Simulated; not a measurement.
# C2H8SiSn at 11 levels of theory: results, times and hardware

C2H8SiSn (SMILES C=[CH][SnH2][SiH3]) has 12 atoms, and is taken here as neutral and with spin multiplicity 1. A run at the CCSD(T)/def2-TZVPP level (266 basis functions) finished in 3.0 min, on 4 threads of an AMD EPYC 7B13 (Zen 3).

Neighbour distances include: Sn–Si 2.56 Å, Sn–C 2.13 Å, C–C 1.33 Å, Sn–H 1.71 Å. Single points, run with an electronic-structure code. Settings: core potential. Each one ran with 4 threads of an AMD EPYC 7B13 (Zen 3).

| Method | Basis | Energy (hartree) | Correlation energy (hartree) | HOMO–LUMO gap (eV) | Dipole (D) | Wall time | Notes |
| --- | --- | --- | --- | --- | --- | --- | --- |
| LDA | def2-TZVPP (266 functions) | −582.51186 | – | 4.89 | – | 1.4 s |  |
| BLYP-D4 | def2-TZVPP (266 functions) | −584.71397 | – | 4.96 | – | 2.2 s |  |
| B97M-V | def2-TZVPP (266 functions) | −584.73544 | – | 5.47 | – | 7.5 s |  |
| r²SCAN-D4 | def2-TZVPP (266 functions) | −584.80554 | – | 5.41 | 0.60 | 4.3 s | also forces |
| CAM-B3LYP-D4 | def2-TZVPP (266 functions) | −584.75067 | – | 9.25 | – | 3.4 s |  |
| HSE06-D4 | def2-TZVPP (266 functions) | −584.57608 | – | 6.19 | – | 3.5 s |  |
| PBE0-D4 | def2-TZVPP (266 functions) | −584.59048 | – | 6.96 | – | 3.0 s |  |
| PBE-QIDH | def2-TZVPP (266 functions) | −584.28896 | – | – | – | 5.5 s | 11 frozen orbitals |
| MP2 | def2-QZVPP (506 functions) | −583.71629 | −1.03358 | – | – | 23 s | 11 frozen orbitals |
| RPA@PBE | def2-TZVPP (266 functions) | −583.92429 | −1.31318 | – | – | 6.0 s | 11 frozen orbitals |
| CCSD(T) | def2-TZVPP (266 functions) | −583.53763 | −0.86915 | – | – | 3.0 min | 11 frozen orbitals |

On like hardware and at like settings, PBE-QIDH/def2-TZVPP took about 4.1 times as long as LDA/def2-TZVPP, RPA@PBE/def2-TZVPP about 4.4 times and CCSD(T)/def2-TZVPP about 130 times. No ratio to LDA/def2-TZVPP is drawn for r²SCAN-D4/def2-TZVPP or MP2/def2-QZVPP, since the runs differ in settings.

The CCSD(T)/def2-TZVPP run was launched with `dft run in.yaml --threads 4 --pin off --events-out ev --progress --plain --max-ram 10444MiB`.

Each time is the wall time of a single run on a host shared with other jobs, which makes it rough. The program was a development build of December 2026, and later builds may differ in speed. Unless noted, its times include a search for a lower state from other starts. Results belong to these settings; their convergence is not shown here.
